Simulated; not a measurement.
# What BLYP and CCSD(T) cost for C2H7NOSi

C2H7NOSi (SMILES C=N[SiH](C)O) has 12 atoms, and is taken here as neutral and with spin multiplicity 1. A run at the CCSD(T)/def2-TZVPP level (264 basis functions) needed 39 s, on 4 threads of an Intel Xeon 6975P-C (Granite Rapids).

Neighbour distances include: Si–O 1.65 Å, Si–N 1.74 Å, Si–C 1.85 Å, C–N 1.26 Å. Single points, run with an electronic-structure code. Each one ran with 4 threads of an Intel Xeon 6975P-C (Granite Rapids).

| Method | Basis | Energy (hartree) | Correlation energy (hartree) | HOMO–LUMO gap (eV) | Dipole (D) | Wall time | Notes |
| --- | --- | --- | --- | --- | --- | --- | --- |
| BLYP-D4 | def2-TZVPP (264 functions) | −499.99479 | – | 3.73 | – | 1.1 s |  |
| revPBE-D4 | def2-TZVPP (264 functions) | −499.94566 | – | 3.73 | – | 1.0 s |  |
| B97M-V | def2-TZVPP (264 functions) | −499.94603 | – | 4.42 | – | 3.5 s |  |
| r²SCAN-D4 | def2-TZVPP (264 functions) | −499.90812 | – | 4.18 | 1.32 | 2.0 s | also forces |
| HSE06-D4 | def2-TZVPP (264 functions) | −499.67078 | – | 5.44 | – | 1.8 s |  |
| PBE0-D4 | def2-TZVPP (264 functions) | −499.68894 | – | 6.23 | – | 1.5 s |  |
| r²SCANh-D4 | def2-TZVPP (264 functions) | −499.89549 | – | 5.13 | – | 2.2 s |  |
| PBE-QIDH | def2-TZVPP (264 functions) | −499.56983 | – | – | – | 3.0 s | 9 frozen orbitals |
| MP2 | def2-QZVPP (508 functions) | −499.20441 | −0.96291 | – | – | 13 s | 9 frozen orbitals |
| RPA@PBE | def2-TZVPP (264 functions) | −499.63261 | −1.46873 | – | – | 3.3 s | 9 frozen orbitals |
| CCSD(T) | def2-TZVPP (264 functions) | −499.19695 | −0.97485 | – | – | 39 s | 9 frozen orbitals |

At the same numerical settings on the same kind of machine, PBE-QIDH/def2-TZVPP took about 2.7 times as long as BLYP-D4/def2-TZVPP, RPA@PBE/def2-TZVPP about 3.0 times and CCSD(T)/def2-TZVPP about 35 times. No ratio to BLYP-D4/def2-TZVPP is drawn for r²SCAN-D4/def2-TZVPP or MP2/def2-QZVPP, since the runs differ in settings.

The CCSD(T)/def2-TZVPP run was launched with `dft run in.yaml --threads 4 --pin off --events-out ev --progress --plain --max-ram 10444MiB`.

Times are wall-clock times, each measured once on a host shared with other jobs, which makes it rough. The times of the program are those of a development build of December 2026. Unless noted, its times include a search for a lower state from other starts. Results belong to these settings; their convergence is not shown here.
